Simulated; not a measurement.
# Timings for Li30AlF32: PBEsol and HSE06

The system is a supercell of composition Li30AlF32 with a charge of −1 per cell. A run at the HSE06 level (63 atoms, 1×1×1 shifted k mesh) finished in 78 s, on 7 threads of an Arm Neoverse V2.

Cell: 63 atoms, edges of 8.015 Å, angles of 90°, 8.17 Å³ per atom. Single point with forces, populations and analysis of states, run with an electronic-structure code. Settings: plane waves to 420 eV with PAW; a 1×1×1 shifted k mesh; no spin polarisation; symmetry off. HSE06 took 78 s on 7 threads of an Arm Neoverse V2. Result: gap 4.76 eV, largest force 0.207 eV/Å.

Starting cell: 63 atoms, edges of 8.015 Å, angles of 90°, 8.17 Å³ per atom. Its atoms' positions may differ from those above. Relaxation of the atoms, run with an electronic-structure code. Further output: populations. Settings: plane waves to 420 eV with PAW; a 1×1×1 shifted k mesh; no spin polarisation; symmetry off. PBEsol took 35 s on 7 threads of an Arm Neoverse V2. Result: gap 3.46 eV.

The HSE06 run was launched with `dft run in.yaml --threads 7 --pin off --max-ram 13300MiB --runs-dir r --events-out ev --progress --plain`.

Times are wall-clock times, each measured once on a shared host, where other jobs can slow it. The program was a development build of December 2026, and later builds may differ in speed. Gaps lie between the cell's highest filled and lowest empty level on the k mesh. The 1×1×1 mesh is coarse, and a denser one would cost more. The results hold for the settings shown, and need not be converged.
